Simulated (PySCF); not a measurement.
# C2CeO4: results and run times by method

C2CeO4 has 7 atoms, and is taken here as neutral and with spin multiplicity 1. A run at the M06-L level (115 basis functions) took 11 s in PySCF, on 2 threads of an Arm Neoverse V2, building on an earlier run.

Neighbour distances: Ce–O 2.27 Å, Ce–C 3.16 Å, C–O 1.20 to 1.32 Å, C–C 1.58 Å. Single points with forces, run with PySCF 2.14.0. Settings: Ce lcecp-0-SVP with ECP48, O def2-SVP, C def2-SVP (115 functions); density fitting; 2 f electrons in the core, outside the multiplicity; started from an earlier run. Each one ran with 2 threads of an Arm Neoverse V2.
- revPBE: 7.4 s; energy −403.54086 hartree, HOMO–LUMO gap 1.72 eV, dipole 13.55 D
- M06-L: 11 s; energy −403.56670 hartree, HOMO–LUMO gap 2.28 eV, dipole 14.99 D

No ratio is drawn from the two times, because of a start from an earlier run.

The M06-L run was launched with `OMP_NUM_THREADS=2 python run.py`.

Each time is the wall time of a single run on a shared host, where other jobs can slow it. Results belong to these settings; their convergence is not shown here.
